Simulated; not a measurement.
# How long does HSE06 take for K7HfTa8O24?

The system is a supercell of composition K7HfTa8O24 with a charge of +1 per cell. A run at the HSE06 level (40 atoms, 1×1×1 shifted k mesh) needed 8.4 s, on one NVIDIA GB200 GPU and 8 threads of an Arm Neoverse V2.

Cell: 40 atoms, edges of 7.971 Å, angles of 90°, 12.66 Å³ per atom. Single point with forces, populations and analysis of states, computed with an electronic-structure code. Settings: plane waves to 420 eV with PAW; a 1×1×1 shifted k mesh; no spin polarisation; symmetry off. HSE06 took 8.4 s on one NVIDIA GB200 GPU and 8 threads of an Arm Neoverse V2. Result: gap 0.79 eV, largest force 0.204 eV/Å.

At one k point in this cell, the results of HSE06 may be off.

Starting cell: 40 atoms, edges of 7.971 Å, angles of 90°, 12.66 Å³ per atom. Its atoms' positions may differ from those above. Relaxation of the atoms, run with an electronic-structure code. Further output: populations. Settings: plane waves to 420 eV with PAW; a 1×1×1 shifted k mesh; no spin polarisation; symmetry off. PBEsol took 6.5 s on one NVIDIA GB200 GPU and 8 threads of an Arm Neoverse V2. Result: gap 0.30 eV.

The HSE06 run was launched with `dft run in.yaml --threads 8 --pin off --max-ram 118750MiB --runs-dir r --events-out ev --progress --plain --backend cuda --devices 0, --max-vram 170GiB`.

Each time is the wall time of a single run on a shared host, where other jobs can slow it. Other jobs may have used the GPU too. The program was a development build of December 2026, and later builds may differ in speed. Gaps lie between the cell's highest filled and lowest empty level on the k mesh. The 1×1×1 mesh is coarse, and a denser one would cost more. The results hold for the settings shown, and need not be converged.
